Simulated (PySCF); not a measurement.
# Timings for CH5F2N: CAM-B3LYP and PBE0

CH5F2N (SMILES C=N.F.F) has 9 atoms, and is taken here as neutral and with spin multiplicity 1. An NMR calculation at the PBE0/pcSseg-2 level (214 basis functions) needed 26 s in PySCF, on 1 thread of an Arm Neoverse V1. Every run below took under a minute.

Neighbour distances: C–N 1.27 Å, F–H 0.95 to 1.01 Å, N–H 1.02 Å, C–H 1.10 Å. No bond of normal length joins CH3N, HF and HF, which come within 1.47 Å. TDDFT calculation with polarisability, computed with PySCF 2.14.0 (with in-house routines). Settings: def2-SVPD (126 functions); density fitting. CAM-B3LYP (6 singlets and 2 triplets) took 12 s on 1 thread of an Arm Neoverse V1. Result: lowest singlet excitation 5.73 eV, HOMO–LUMO gap 10.33 eV.

The geometry is the same as above. NMR calculation with field gradients, computed with PySCF 2.14.0 (with in-house routines). Settings: pcSseg-2 (214 functions); density fitting. PBE0 took 26 s on 1 thread of an Arm Neoverse V1. Result: mean C shielding −0.5 ppm, mean H shielding 21.18 ppm, HOMO–LUMO gap 7.64 eV.

Each time is the wall time of a single run on a host shared with other jobs, which makes it rough. Results belong to these settings; their convergence is not shown here.
